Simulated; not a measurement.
What MP2 and CCSD(T) cost for Si2H2BrClF

Si2H2BrClF (SMILES F[SiH]1[Cl+][SiH]1Br) has 7 atoms, and is taken here with a charge of +1 and with spin multiplicity 1. A run at the CCSD(T)/def2-SVP level (110 basis functions) took 14 s, on 2 threads of an Intel Xeon Platinum 8375C (Ice Lake).

Neighbour distances include: Si–Br 2.15 Å, Si–Cl 2.21 to 2.36 Å, Si–Si 2.28 Å, Si–F 1.59 Å. Single points, computed with an electronic-structure code. Each one ran with 2 threads of an Intel Xeon Platinum 8375C (Ice Lake).

Method   Basis                       Energy (hartree)  Correlation energy (hartree)  Wall time  Notes
MP2      def2-TZVPP (233 functions)  −3711.25006       −0.92505                      10 s       25 frozen orbitals
CCSD(T)  def2-SVP (110 functions)    −3710.27632       −0.77590                      14 s       25 frozen orbitals

No ratio is drawn from the two times, since the runs differ in settings.

The CCSD(T)/def2-SVP run was launched with:
    dft run input.yaml --threads 2 --pin off --max-ram 4350MiB --events-out events.jsonl --progress --plain --runs-dir runs

Times are wall-clock times, each measured once on a host shared with other jobs, which makes it rough. The program was a development build of December 2026, and later builds may differ in speed. Unless noted, its times include a search for a lower state from other starts. The results hold for the settings shown, and need not be converged.
